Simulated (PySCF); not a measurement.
# What BP86 and PBE0 cost for C10H10Gd

C10H10Gd has 21 atoms, and is taken here with a charge of +1 and with spin multiplicity 1. A run at the PBE0 level (223 basis functions) needed 28 s in PySCF, on 4 threads of an Arm Neoverse V2, building on an earlier run.

Neighbour distances: Gd–C 2.61 to 2.65 Å, C–C 1.42 to 1.43 Å, C–H 1.09 Å. Single points with forces, computed with PySCF 2.14.0. Settings: Gd lcecp-1-SVP with ECP53, C def2-SVP, H def2-SVP (223 functions); density fitting; 7 f electrons in the core, outside the multiplicity; started from an earlier run. Each run used 4 threads of an Arm Neoverse V2.
- BP86: 24 s; energy −422.60552 hartree, HOMO–LUMO gap 3.17 eV
- TPSS: 45 s; energy −422.65237 hartree, HOMO–LUMO gap 3.33 eV
- PBE0: 28 s; energy −422.09765 hartree, HOMO–LUMO gap 4.96 eV
- ωB97X: 38 s; energy −422.45411 hartree, HOMO–LUMO gap 9.04 eV

No ratio to BP86 is drawn for TPSS, PBE0 or ωB97X, because of a start from an earlier run.

The PBE0 run was launched with `OMP_NUM_THREADS=4 python run.py`.

Times are wall-clock times, each measured once on a host shared with other jobs, which makes it rough. Results belong to these settings; their convergence is not shown here.
